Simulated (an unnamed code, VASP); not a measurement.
# Timings for K3TaF8: PBE, HSE06 and more

The system is a periodic cell of composition K3TaF8. A run at the HSE06 level (24 atoms, 6×6×2 k mesh) finished in 23 min in the unnamed code, on 6 threads of an AMD EPYC 7R43 (Zen 3).

Cell: 24 atoms, space group P6_3mc, edges of 8.225, 8.225 and 6.244 Å, angles of 90°, 90° and 120°, 15.24 Å³ per atom. Single points with forces, stress, DOS, Bader charges, populations and fields on a grid, computed with the unnamed code. Settings: no spin polarisation. Each run used 6 threads of an AMD EPYC 7R43 (Zen 3).
- r²SCAN (plane waves to 500 eV with PAW (an earlier set); 6×6×6 mesh; also bands on a path): 3.0 min; gap 4.42 eV, pressure 0.0 GPa, largest force 0.005 eV/Å
- HSE06 (plane waves to 420 eV with PAW (an earlier set); 6×6×2 mesh; also bands on a path): 23 min; gap 5.90 eV, pressure 0.8 GPa, largest force 0.184 eV/Å
- PBE0 (plane waves to 420 eV with PAW (an earlier set); 6×6×2 mesh): 11 min; gap 6.70 eV, pressure 0.8 GPa, largest force 0.178 eV/Å

No ratio to r²SCAN is drawn for HSE06 or PBE0, since the runs differ in settings.

Another cell: 24 atoms, space group P6_3mc, edges of 8.212, 8.212 and 6.220 Å, angles of 90°, 90° and 120°, 15.13 Å³ per atom. Single points with forces, stress and field gradients, run with VASP 6.6.1. Settings: plane waves to 520 eV with PAW (F, K_sv, Ta_pv); a 3×3×4 k mesh; no spin polarisation.
- PBE: gap 3.80 eV, pressure 3.7 GPa, largest force 0.301 eV/Å
- r²SCAN: gap 4.22 eV, pressure 0.1 GPa, largest force 0.014 eV/Å

From PBE to r²SCAN the gap goes from 3.80 to 4.22 eV.

Starting cell: 24 atoms, space group P6_3mc, edges of 8.253, 8.253 and 6.320 Å, angles of 90°, 90° and 120°, 15.53 Å³ per atom. Relaxation of cell and atoms, run with the unnamed code. Settings: plane waves to 500 eV with PAW (an earlier set); a 6×6×4 k mesh; no spin polarisation. r²SCAN took 3.6 min on 6 threads of an AMD EPYC 7R43 (Zen 3). Result: relaxed volume 15.24 Å³/atom, gap 4.42 eV.

The HSE06 run was launched with `dft run input.yaml --threads 6 --pin off --max-ram 14336MiB --backend cpu --events-out ev --progress --plain --runs-dir out`.

Each time is the wall time of a single run on a host shared with other jobs, which makes it rough. The unnamed code was a development build of December 2026, and later builds may differ in speed. Gaps are read on the k mesh, which can miss the band edges. Results belong to these settings; their convergence is not shown here.
